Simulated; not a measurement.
Timings for GeHOF: HF and CCSD(T)

GeHOF has 4 atoms, and is taken here with a charge of +1 and with spin multiplicity 2. A run at the CCSD(T)/cc-pVDZ level (60 basis functions) took 17 s, on 1 thread of an AMD EPYC 7R13 (Zen 3). Every run below took under a minute.

Neighbour distances: Ge–F 1.74 Å, Ge–O 1.81 Å, Ge–H 1.57 Å. Single points, computed with an electronic-structure code. Settings: cc-pVDZ (60 functions). Hardware for each run: 1 thread of an AMD EPYC 7R13 (Zen 3).

Method   Energy (hartree)  Correlation energy (hartree)  Wall time  Notes
HF       −2249.83209       –                             5.0 s      unrestricted
CCSD(T)  −2250.28329       −0.45980                      17 s       16 frozen orbitals; restricted open-shell

No cost ratio is given, since the runs differ in settings. ⟨S²⟩ of the unrestricted determinant reaches 1.16, against 0.75 for a pure spin state.

The CCSD(T) run was launched with:
    dft run in.yaml --threads 1 --pin off --events-out ev --progress --plain --max-ram 4096MiB --backend cpu

Each time is the wall time of a single run on a shared host, where other jobs can slow it. The program was a development build of December 2026, and later builds may differ in speed. Unless noted, its times include a search for a lower state from other starts. Results belong to these settings; their convergence is not shown here.
